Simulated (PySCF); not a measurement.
# C5H9N3 at 2 levels of theory: results, times and hardware

C5H9N3 (SMILES CCc1[nH]ncc1N) has 17 atoms, and is taken here as neutral and with spin multiplicity 1. An NMR calculation at the HSE06/pcSseg-1 level (181 basis functions) finished in 38 s in PySCF, on 1 thread of an Arm Neoverse V2. Every run below took under a minute.

Neighbour distances include: N–N 1.33 Å, C–N 1.32 to 1.39 Å, C–C 1.39 to 1.53 Å, N–H 1.01 Å. NMR calculations, run with PySCF 2.14.0 (with in-house routines). Settings: pcSseg-1 (181 functions); density fitting. Hardware for each run: 1 thread of an Arm Neoverse V2.
- HSE06: 38 s; mean C shielding 99.3 ppm, mean H shielding 28.43 ppm, HOMO–LUMO gap 5.59 eV
- PBE0: 19 s; mean C shielding 100.2 ppm, mean H shielding 28.43 ppm, HOMO–LUMO gap 6.37 eV

Times are wall-clock times, each measured once on a shared host, where other jobs can slow it. Results belong to these settings; their convergence is not shown here.
